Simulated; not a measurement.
# The cost of calculations on Lu5Au2Te2

The system is a crystal of composition Lu5Au2Te2. A relaxation of cell and atoms at the r²SCAN level (18 atoms, 4×4×4 k mesh) finished in 9.5 min, on 6 threads of an Intel Xeon Platinum 8259CL (Cascade Lake).

Starting cell: 18 atoms, space group Cmce, edges of 8.467, 8.467 and 7.755 Å, angles of 90°, 90° and 54.5°, 25.13 Å³ per atom. Relaxations of cell and atoms, computed with an electronic-structure code. Settings: no spin polarisation.

| Method | Basis | k mesh | Relaxed volume (Å³/atom) | Gap (eV) | Wall time | Hardware |
| --- | --- | --- | --- | --- | --- | --- |
| PBE | PAW, 420 eV | 6×6×4 | 25.92 | none | 12 min | 4 threads, Arm Neoverse V2 |
| r²SCAN | PAW (an earlier set), 500 eV | 4×4×4 | 25.56 | none | 9.5 min | 6 threads, Intel Xeon Platinum 8259CL (Cascade Lake) |

No cost ratio is given, since the runs differ in hardware and settings.

The r²SCAN run was launched with `dft run input.yaml --threads 6 --pin off --max-ram 14336MiB --backend cpu --events-out ev --progress --plain --runs-dir out`.

Times are wall-clock times, each measured once on a host shared with other jobs, which makes it rough. The program was a development build of December 2026, and later builds may differ in speed. The results hold for the settings shown, and need not be converged.
